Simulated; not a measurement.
# What HF and r²SCAN cost for C2H2OSn

C2H2OSn (SMILES [CH]=C[O+]=[Sn]) has 6 atoms, and is taken here with a charge of +1 and with spin multiplicity 2. A run at the r²SCAN-D4/def2-SVP level (78 basis functions) needed 6.0 s, on 1 thread of an Arm Neoverse V1.

Neighbour distances: Sn–O 1.93 Å, C–O 1.45 Å, C–C 1.28 Å, C–H 1.06 to 1.08 Å. Single points, computed with an electronic-structure code. Settings: unrestricted. Each run used 1 thread of an Arm Neoverse V1.
- r²SCAN-D4 (def2-SVP, 78 functions; no search from other starts; core potential): 6.0 s; energy −366.45197 hartree
- HF (STO-3G, 44 functions): 9.0 s; energy −6112.83975 hartree

No cost ratio is given, since the runs differ in settings. ⟨S²⟩ of the unrestricted determinant reaches 1.66, against 0.75 for a pure spin state.

The r²SCAN-D4/def2-SVP run was launched with `dft run input.yaml --threads 1 --pin off --max-ram 2610MiB --events-out events.jsonl --progress --plain --runs-dir runs`.

Each time is the wall time of a single run on a host shared with other jobs, which makes it rough. The times of the program are those of a development build of December 2026. Unless noted, its times include a search for a lower state from other starts. Results belong to these settings; their convergence is not shown here.
